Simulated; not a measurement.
# The cost of calculations on C6H3NO2

C6H3NO2 (SMILES N#Cc1cc(C=O)co1) has 12 atoms, and is taken here as neutral and with spin multiplicity 1. A run at the CCSD(T)/def2-SVP level (141 basis functions) took 99 s, on 2 threads of an Intel Xeon at 2.5 GHz (Skylake/Cascade Lake).

Neighbour distances: C–O 1.22 to 1.38 Å, C–N 1.17 Å, C–C 1.38 to 1.47 Å, C–H 1.09 to 1.13 Å. Single points, computed with an electronic-structure code. Each one ran with 2 threads of an Intel Xeon at 2.5 GHz (Skylake/Cascade Lake).
- MP2 (def2-TZVPP, 321 functions; 9 frozen orbitals): 41 s; energy −434.80571 hartree, correlation energy −1.56874 hartree
- CCSD(T) (def2-SVP, 141 functions; 9 frozen orbitals): 99 s; energy −434.09988 hartree, correlation energy −1.36284 hartree

No ratio is drawn from the two times, since the runs differ in settings.

Another geometry was used too. Neighbour distances: C–O 1.20 to 1.36 Å, C–N 1.15 Å, C–C 1.37 to 1.46 Å, C–H 1.07 to 1.11 Å. Single point, computed with an electronic-structure code. Settings: def2-SVP (141 functions); no search from other starts. r²SCAN-D4 took 4.5 s on 2 threads of an Intel Xeon at 2.5 GHz (Skylake/Cascade Lake). Result: energy −435.02697 hartree, HOMO–LUMO gap 3.81 eV.

The CCSD(T)/def2-SVP run was launched with `dft run input.yaml --threads 2 --pin off --max-ram 5220MiB --events-out events.jsonl --progress --plain --runs-dir runs`.

Each time is the wall time of a single run on a host shared with other jobs, which makes it rough. The program was a development build of December 2026, and later builds may differ in speed. Unless noted, its times include a search for a lower state from other starts. The results hold for the settings shown, and need not be converged.
